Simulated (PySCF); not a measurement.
How long does PBE0 take for C5H8F2O?

C5H8F2O (SMILES FC1(F)CCOCC1) has 16 atoms, and is taken here as neutral and with spin multiplicity 1. An NMR calculation at the PBE0/pcSseg-1 level (176 basis functions) needed 48 s in PySCF, on 1 thread of an Arm Neoverse N1. Every run below took under a minute.

Neighbour distances: C–F 1.37 Å, C–O 1.41 Å, C–C 1.52 to 1.53 Å, C–H 1.09 to 1.10 Å. NMR calculations, computed with PySCF 2.14.0 (with in-house routines). Settings: density fitting.

Method  Basis                      Mean C shielding (ppm)  Mean H shielding (ppm)  HOMO–LUMO gap (eV)  Wall time  Hardware                   Notes
OLYP    def2-SVPD (233 functions)  125.1                   28.82                   5.90                25 s       1 thread, Arm Neoverse V2  continuum solvent, chloroform; also field gradients
HSE06   cc-pVDZ (152 functions)    131.8                   28.98                   8.56                30 s       1 thread, Arm Neoverse V2
PBE0    pcSseg-1 (176 functions)   118.2                   28.80                   9.15                48 s       1 thread, Arm Neoverse N1  also field gradients

No ratio to OLYP/def2-SVPD is drawn for HSE06/cc-pVDZ or PBE0/pcSseg-1, since the runs differ in hardware or settings.

Each time is the wall time of a single run on a shared host, where other jobs can slow it. The results hold for the settings shown, and need not be converged.
